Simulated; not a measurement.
# The cost of calculations on W23S47Cl

The system is a supercell of composition W23S47Cl with a charge of −3 per cell. A run at the HSE06 level (71 atoms, 1×1×1 shifted k mesh) finished in 17 s, on one NVIDIA H100 GPU and 4 threads of an AMD EPYC 7R13 (Zen 3), building on an earlier run. Every run below took under a minute.

Cell: 71 atoms, edges of 10.833, 10.833 and 12.165 Å, angles of 90°, 90° and 120°, 17.41 Å³ per atom. Single points with forces, computed with an electronic-structure code. Settings: no spin polarisation. Each run used one NVIDIA H100 GPU and 4 threads of an AMD EPYC 7R13 (Zen 3).

| Method | Basis | k mesh | Gap (eV) | Largest force (eV/Å) | Wall time | Notes |
| --- | --- | --- | --- | --- | --- | --- |
| PBE | PAW (an earlier set), 420 eV | 2×2×2 shifted | 0.24 | 0.130 | 8.0 s | started from an earlier run; also populations and analysis of states |
| r²SCAN | PAW (an earlier set), 500 eV | 2×2×2 shifted | 0.29 | 0.290 | 6.6 s |  |
| HSE06 | PAW (an earlier set), 420 eV | 1×1×1 shifted | – | 0.533 | 17 s | started from an earlier run; also populations and analysis of states |

No ratio to PBE is drawn for r²SCAN or HSE06, since the runs differ in settings. At one k point in this cell, the results of HSE06 may be off.

Each time is the wall time of a single run on a shared host, where other jobs can slow it. Other jobs may have used the GPU too. The program was a development build of December 2026, and later builds may differ in speed. Gaps lie between the cell's highest filled and lowest empty level on the k mesh. The results hold for the settings shown, and need not be converged.
